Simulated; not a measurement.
# How long does PBE0 take for Au4H4?

Au4H4 has 8 atoms, and is taken here as neutral and with spin multiplicity 3, which need not be its ground state. A run at the PBE0-D4/def2-TZVP level (184 basis functions) finished in 31 s, on 4 threads of an Arm Neoverse V1. Every run below took under a minute.

Neighbour distances: Au–Au 2.71 Å, Au–H 1.79 to 1.80 Å. Single points, computed with an electronic-structure code. Settings: def2-TZVP (184 functions); unrestricted; no search from other starts; core potential. Hardware for each run: 4 threads of an Arm Neoverse V1.
- PBE-D4 (started from an earlier run): 17 s; energy −545.52640 hartree
- r²SCAN-D4 (started from an earlier run): 37 s; energy −545.59467 hartree
- PBE0-D4: 31 s; energy −545.31699 hartree

No ratio to PBE-D4 is drawn for r²SCAN-D4 or PBE0-D4, because of different settings or a start from an earlier run.

The PBE0-D4 run was launched with `dft run in.yaml --threads 4 --pin off --events-out ev --progress --plain --max-ram 3916MiB`.

Times are wall-clock times, each measured once on a shared host, where other jobs can slow it. The program was a development build of December 2026, and later builds may differ in speed. The results hold for the settings shown, and need not be converged.
